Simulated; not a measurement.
# How long does HSE06 take for BeSe?

The system is a slab of composition BeSe. A run at the HSE06 level (2 atoms, 6×6×1 k mesh) finished in 28 s, on 4 threads of an Arm Neoverse V1. Every run below took under a minute.

Cell: 2 atoms, edges of 3.656, 3.656 and 24.600 Å, angles of 90°, 90° and 120°. Single points with forces and stress, run with an electronic-structure code. Settings: no spin polarisation.

| Method | Basis | k mesh | Gap (eV) | Wall time | Hardware | Notes |
| --- | --- | --- | --- | --- | --- | --- |
| PBE | PAW, 420 eV | 12×12×1 | 3.97 | 3.6 s | 4 threads, Arm Neoverse V2 | also bands on a path |
| PBEsol | PAW, 420 eV | 6×6×1 | 3.93 | 1.2 s | 4 threads, Arm Neoverse V1 |  |
| r²SCAN | PAW, 500 eV | 12×12×1 | 4.56 | 6.1 s | 4 threads, Arm Neoverse V2 | also bands on a path |
| HF | PAW, 420 eV | 6×6×1 | 9.48 | 26 s | 1 × NVIDIA H100 + 2 threads, AMD EPYC 7R13 (Zen 3) | also bands on a path and fields on a grid |
| HSE06 | PAW, 420 eV | 6×6×1 | 4.97 | 28 s | 4 threads, Arm Neoverse V1 |  |
| PBE0 | PAW, 420 eV | 6×6×1 | 5.70 | 22 s | 1 × NVIDIA H100 + 2 threads, AMD EPYC 7R13 (Zen 3) | also bands on a path and fields on a grid |

On like hardware and at like settings, HSE06 took about 23 times as long as PBEsol. No ratio to PBEsol is drawn for r²SCAN or PBE0, since the runs differ in hardware and settings. The gap is 1.04 eV wider with HSE06 than with PBEsol.

Another structure of this composition, at the start: 2 atoms, edges of 3.667, 3.667 and 24.600 Å, angles of 90°, 90° and 120°. Relaxations of the atoms and part of the cell, run with an electronic-structure code. Settings: a 12×12×1 k mesh; no spin polarisation. Hardware for each run: one NVIDIA H100 GPU and 2 threads of an AMD EPYC 7R13 (Zen 3).

| Method | Basis | Gap (eV) | Wall time |
| --- | --- | --- | --- |
| PBEsol | PAW, 420 eV | 3.93 | 9.5 s |
| r²SCAN | PAW, 500 eV | 4.56 | 10 s |

No cost ratio is given, since the runs differ in settings.

Starting cell: 2 atoms, edges of 3.656, 3.656 and 24.600 Å, angles of 90°, 90° and 120°. Relaxation of the atoms and part of the cell, run with an electronic-structure code. Settings: plane waves to 420 eV with PAW; a 6×6×1 k mesh; no spin polarisation. HSE06 took 47 s on one NVIDIA H100 GPU and 2 threads of an AMD EPYC 7R13 (Zen 3). Result: gap 4.97 eV.

The HSE06 (single point) run was launched with `dft run input.yaml --threads 4 --pin off --max-ram 4608MiB --backend cpu --events-out ev --progress --plain --runs-dir out`.

Times are wall-clock times, each measured once on a host shared with other jobs, which makes it rough. Other jobs may have used the GPU too. The program was a development build of December 2026, and later builds may differ in speed. Gaps lie between the cell's highest filled and lowest empty level on the k mesh. The results hold for the settings shown, and need not be converged.
